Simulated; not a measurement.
# C4H8SSi2: results and run times by method

C4H8SSi2 (SMILES [SiH3]c1ccc([SiH3])s1) has 15 atoms, and is taken here as neutral and with spin multiplicity 3, which need not be its ground state. A run at the PBE0/def2-SVPD level (219 basis functions) finished in 1.9 min, on 2 threads of an Intel Xeon at 2.5 GHz (Skylake/Cascade Lake). Every run below took under five minutes.

Neighbour distances include: C–S 1.74 Å, Si–C 1.88 Å, C–C 1.38 to 1.42 Å, Si–H 1.49 Å. Single point, run with an electronic-structure code. Settings: def2-SVPD (219 functions); unrestricted. PBE0 took 1.9 min on 2 threads of an Intel Xeon at 2.5 GHz (Skylake/Cascade Lake). Result: energy −1133.29487 hartree.

Another geometry was used too. Neighbour distances include: C–S 1.73 Å, Si–C 1.87 Å, C–C 1.37 to 1.41 Å, Si–H 1.46 Å. Single point, computed with an electronic-structure code. Settings: def2-SVP (150 functions); unrestricted; no search from other starts. r²SCAN-D4 took 16 s on 2 threads of an Intel Xeon at 2.5 GHz (Skylake/Cascade Lake). Result: energy −1133.68024 hartree.

The PBE0/def2-SVPD run was launched with `dft run input.yaml --threads 2 --pin off --max-ram 5220MiB --events-out events.jsonl --progress --plain --runs-dir runs`.

Each time is the wall time of a single run on a host shared with other jobs, which makes it rough. The times of the program are those of a development build of December 2026. Unless noted, its times include a search for a lower state from other starts. The results hold for the settings shown, and need not be converged.
